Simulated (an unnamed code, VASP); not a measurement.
# How long does HSE06 take for Ca32S31?

The system is a supercell of composition Ca32S31 with a charge of +2 per cell. A run at the HSE06 level (63 atoms, 1×1×1 shifted k mesh) finished in 20 s in the unnamed code, on one NVIDIA GB200 GPU and 8 threads of an Arm Neoverse V2.

Cell: 63 atoms, edges of 11.266 Å, angles of 90°, 22.70 Å³ per atom. Single point with forces, populations and analysis of states, run with the unnamed code. Settings: plane waves to 420 eV with PAW; a 1×1×1 shifted k mesh; no spin polarisation; symmetry off. HSE06 took 20 s on one NVIDIA GB200 GPU and 8 threads of an Arm Neoverse V2. Result: gap 2.91 eV, largest force 0.034 eV/Å.

Cell: 63 atoms, edges of 11.266 Å, angles of 90°, 22.70 Å³ per atom. Its atoms' positions may differ from those above. Single point with forces and stress, computed with VASP 6.6.1. Settings: plane waves to 400 eV with PAW (Ca_sv, S); a 1×1×1 shifted k mesh; no spin polarisation; symmetry off; PBEsol with 1 MPI rank on an Intel Xeon Platinum 8488C (Sapphire Rapids). Result: largest force 0.017 eV/Å.

The HSE06 run was launched with `dft run in.yaml --threads 8 --pin off --max-ram 118750MiB --runs-dir r --events-out ev --progress --plain --backend cuda --devices 0, --max-vram 170GiB`.

Times are wall-clock times, each measured once on a shared host, where other jobs can slow it. Other jobs may have used the GPU too. The unnamed code was a development build of December 2026, and later builds may differ in speed. Gaps lie between the cell's highest filled and lowest empty level on the k mesh. Results belong to these settings; their convergence is not shown here.
